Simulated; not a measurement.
The cost of calculations on Zn48BiO47

The system is a supercell of composition Zn48BiO47 with a charge of −1 per cell. A relaxation of the atoms at the HSE06 level (96 atoms, 1×1×1 shifted k mesh) took 1.7 min, on one NVIDIA GB300 GPU and 8 threads of an Arm Neoverse V2.

Starting cell: 96 atoms, edges of 9.690, 11.189 and 10.429 Å, angles of 90°, 11.78 Å³ per atom. Relaxation of the atoms, computed with an electronic-structure code. Further output: populations and analysis of states. Settings: plane waves to 420 eV with PAW; a 1×1×1 shifted k mesh; no spin polarisation; symmetry off. HSE06 took 1.7 min on one NVIDIA GB300 GPU and 8 threads of an Arm Neoverse V2. Result: gap 1.54 eV.

Starting cell: 96 atoms, edges of 9.690, 11.189 and 10.429 Å, angles of 90°, 11.78 Å³ per atom. Its atoms' positions may differ from those above. Relaxation of the atoms, computed with an electronic-structure code. Further output: populations. Settings: plane waves to 420 eV with PAW; a 1×1×1 shifted k mesh; no spin polarisation; symmetry off. PBEsol took 15 s on one NVIDIA GB300 GPU and 8 threads of an Arm Neoverse V2. Result: gap 0.65 eV.

The HSE06 run was launched with:
    dft run in.yaml --threads 8 --pin off --max-ram 118750MiB --runs-dir r --events-out ev --progress --plain --backend cuda --devices 0,

Times are wall-clock times, each measured once on a shared host, where other jobs can slow it. Other jobs may have used the GPU too. The program was a development build of December 2026, and later builds may differ in speed. Gaps lie between the cell's highest filled and lowest empty level on the k mesh. Results belong to these settings; their convergence is not shown here.
